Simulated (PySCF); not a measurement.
# What PBE and BHandHLYP cost for C7H10

C7H10 (SMILES CC#CCC=CC) has 17 atoms, and is taken here as neutral and with spin multiplicity 1. An NMR calculation at the BHandHLYP/pcSseg-1 level (169 basis functions) finished in 12 s in PySCF, on 1 thread of an Intel Xeon 6975P-C (Granite Rapids). Every run below took under a minute.

Neighbour distances: C–C 1.20 to 1.50 Å, C–H 1.08 to 1.10 Å. NMR calculations, computed with PySCF 2.14.0 (with in-house routines). Settings: pcSseg-1 (169 functions); density fitting. Each one ran with 1 thread of an Intel Xeon 6975P-C (Granite Rapids).

| Method | Mean C shielding (ppm) | Mean H shielding (ppm) | HOMO–LUMO gap (eV) | Wall time |
| --- | --- | --- | --- | --- |
| PBE | 115.9 | 28.72 | 5.36 | 20 s |
| BHandHLYP | 119.1 | 29.06 | 9.72 | 12 s |

At the same numerical settings on the same kind of machine, BHandHLYP took about 0.62 times as long as PBE. A ratio under one can come from fewer iterations or a quieter host.

Times are wall-clock times, each measured once on a host shared with other jobs, which makes it rough. Results belong to these settings; their convergence is not shown here.
